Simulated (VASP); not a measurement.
# ThRuC2: results and run times by method

The system is a crystal of composition ThRuC2. A run at the r²SCAN level (4 atoms, 10×10×10 k mesh) needed 24 min in VASP, with 1 MPI rank on an AMD EPYC (Zen 5).

Cell: 4 atoms, space group Amm2, edges of 3.714, 4.079 and 4.079 Å, angles of 70.1°, 90° and 90°, 14.52 Å³ per atom. Single points with forces and stress, computed with VASP 6.6.1. Settings: a 10×10×10 k mesh; no spin polarisation. Each one ran with 1 MPI rank on an AMD EPYC (Zen 5).

| Method | Basis | Gap (eV) | Pressure (GPa) | Largest force (eV/Å) | Wall time | Notes |
| --- | --- | --- | --- | --- | --- | --- |
| LDA | PAW (C, Ru_pv, Th), 600 eV | none | −9.0 | 0.091 | 4.3 min | also fields on a grid |
| PBE | PAW (C, Ru_pv, Th), 600 eV | none | −0.1 | 0.076 | 4.5 min | also fields on a grid |
| r²SCAN | PAW (C, Ru_pv, Th), 800 eV | none | −0.8 | 0.161 | 24 min |  |

No ratio to PBE is drawn for r²SCAN, since the runs differ in settings. The time of r²SCAN includes a first step with PBE, which took 5.8 min.

Each step of the r²SCAN run was launched with `mpirun -np 1 vasp_std > vasp.out`.

Each time is the wall time of a single run on a shared host, where other jobs can slow it. Results belong to these settings; their convergence is not shown here.
